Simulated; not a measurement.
What PBE and r²SCAN cost for ThFe4P12

The system is a crystal of composition ThFe4P12. A run at the r²SCAN level (17 atoms, 6×6×6 k mesh) needed 4.7 min, on 1 thread of an Arm Neoverse V2.

Starting cell: 17 atoms, space group Im-3, edges of 6.755 Å, angles of 109.5°, 13.96 Å³ per atom. Relaxation of the atoms, run with an electronic-structure code. Further output: populations and field gradients. Settings: plane waves to 420 eV with PAW; a 6×6×6 k mesh; spin-polarised. PBE took 3.3 min on 1 thread of an Arm Neoverse V2. Result: gap 0.56 eV.

Cell: 17 atoms, space group Im-3, edges of 6.755 Å, angles of 109.5°, 13.96 Å³ per atom. Single point with forces, stress, populations and field gradients, run with an electronic-structure code. Settings: plane waves to 500 eV with PAW; a 6×6×6 k mesh; spin-polarised. r²SCAN took 4.7 min on 1 thread of an Arm Neoverse V2. Result: gap 0.82 eV, pressure −1.2 GPa, largest force 0.104 eV/Å.

The r²SCAN run was launched with:
    dft run input.yaml --threads 1 --pin off --max-ram 3072MiB --backend cpu --events-out ev --progress --plain --runs-dir out

Each time is the wall time of a single run on a shared host, where other jobs can slow it. The program was a development build of December 2026, and later builds may differ in speed. With spin, its times can include a search for a lower state. Gaps are read on the k mesh, which can miss the band edges. Some runs may not have reached the lowest state. The results hold for the settings shown, and need not be converged.
